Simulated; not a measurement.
Timings for MnCl3: PBE, PBE0 and more

MnCl3 has 4 atoms, and is taken here with a charge of −1 and with spin multiplicity 6, which need not be its ground state. A run at the PBE0-D4/def2-TZVPD level (186 basis functions) took 8.0 s, on 4 threads of an Arm Neoverse V1, building on an earlier run. Every run below took under ten seconds.

Neighbour distances: Mn–Cl 2.14 to 2.15 Å. Single points, computed with an electronic-structure code. Settings: def2-TZVPD (186 functions); unrestricted; no search from other starts; started from an earlier run. Hardware for each run: 4 threads of an Arm Neoverse V1.

Method     Energy (hartree)  Wall time
PBE-D4     −2531.14165       3.6 s
r²SCAN-D4  −2531.83984       9.5 s
PBE0-D4    −2531.27835       8.0 s

No ratio to PBE-D4 is drawn for r²SCAN-D4 or PBE0-D4, because of a start from an earlier run.

The PBE0-D4 run was launched with:
    dft run in.yaml --threads 4 --pin off --events-out ev --progress --plain --max-ram 3916MiB

Each time is the wall time of a single run on a host shared with other jobs, which makes it rough. The times of the program are those of a development build of December 2026. Results belong to these settings; their convergence is not shown here.
